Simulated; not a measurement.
# What PBEsol and HSE06 cost for Al15BN16

The system is a periodic cell of composition Al15BN16. A run at the HSE06 level (96 atoms, 1×1×1 k mesh) needed 3.7 min, on 7 threads of an Arm Neoverse V2. Every run below took under five minutes.

Cell: 96 atoms, space group P1, edges of 9.203, 10.701 and 9.883 Å, angles of 90°, 10.14 Å³ per atom. Single point with forces, populations and analysis of states, run with an electronic-structure code. Settings: plane waves to 420 eV with PAW; a 1×1×1 k mesh; no spin polarisation. HSE06 took 3.7 min on 7 threads of an Arm Neoverse V2. Result: gap 5.61 eV, largest force 0.295 eV/Å.

Starting cell: 96 atoms, space group P1, edges of 9.238, 10.668 and 9.873 Å, angles of 90°, 10.14 Å³ per atom. Relaxation of the atoms and part of the cell, computed with an electronic-structure code. Further output: populations. Settings: plane waves to 420 eV with PAW; a 1×1×1 shifted k mesh; no spin polarisation. PBEsol took 44 s on 7 threads of an Arm Neoverse V2. Result: relaxed volume 10.14 Å³/atom, gap 5.49 eV.

Times are wall-clock times, each measured once on a shared host, where other jobs can slow it. The program was a development build of December 2026, and later builds may differ in speed. Gaps are read on the k mesh, which can miss the band edges. Results belong to these settings; their convergence is not shown here.
